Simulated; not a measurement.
# Zn5Ge2O: results and run times by method

The system is a crystal of composition Zn5Ge2O. A run at the r²SCAN level (8 atoms, 6×6×6 k mesh) needed 2.3 min, on 1 thread of an Arm Neoverse V2. Every run below took under five minutes.

Cell: 8 atoms, space group C2, edges of 5.510, 5.510 and 5.150 Å, angles of 103.4°, 103.4° and 75.1°, 18.06 Å³ per atom. Single points with forces and stress, run with an electronic-structure code. Settings: a 6×6×6 k mesh; no spin polarisation. Hardware for each run: 1 thread of an Arm Neoverse V2.
- PBE (plane waves to 420 eV with PAW; also DOS, populations and fields on a grid): 4.6 min; no gap, pressure 0.0 GPa, largest force 0.003 eV/Å
- r²SCAN (plane waves to 500 eV with PAW): 2.3 min; no gap, pressure −3.1 GPa, largest force 0.167 eV/Å

No ratio is drawn from the two times, since the runs differ in settings.

The r²SCAN run was launched with `dft run input.yaml --threads 1 --pin off --max-ram 2560MiB --backend cpu --events-out ev --progress --plain --runs-dir out`.

Each time is the wall time of a single run on a host shared with other jobs, which makes it rough. The times of the program are those of a development build of December 2026. Results belong to these settings; their convergence is not shown here.
